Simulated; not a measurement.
CH5N2: results and run times by method

CH5N2 (SMILES [NH-]CN) has 8 atoms, and is taken here with a charge of −1 and with spin multiplicity 3, which need not be its ground state. A run at the PBE0/def2-TZVPD level (156 basis functions) needed 6.6 s, on 2 threads of an Arm Neoverse V1. Every run below took under ten seconds.

Neighbour distances: C–N 1.40 to 1.55 Å, N–H 1.03 Å, C–H 1.11 to 1.13 Å. Single point, computed with an electronic-structure code. Settings: def2-TZVPD (156 functions); unrestricted. PBE0 took 6.6 s on 2 threads of an Arm Neoverse V1. Result: energy −150.36944 hartree.

Another geometry was used too. Neighbour distances: C–N 1.37 to 1.48 Å, N–H 1.02 to 1.03 Å, C–H 1.17 Å. Single point, run with an electronic-structure code. Settings: def2-SVPD (100 functions); unrestricted; no search from other starts. r²SCAN-D4 took 3.9 s on 2 threads of an Arm Neoverse V1. Result: energy −150.27732 hartree.

The PBE0/def2-TZVPD run was launched with:
    dft run input.yaml --threads 2 --pin off --max-ram 4350MiB --events-out events.jsonl --progress --plain --runs-dir runs

Each time is the wall time of a single run on a shared host, where other jobs can slow it. The program was a development build of December 2026, and later builds may differ in speed. Unless noted, its times include a search for a lower state from other starts. Results belong to these settings; their convergence is not shown here.
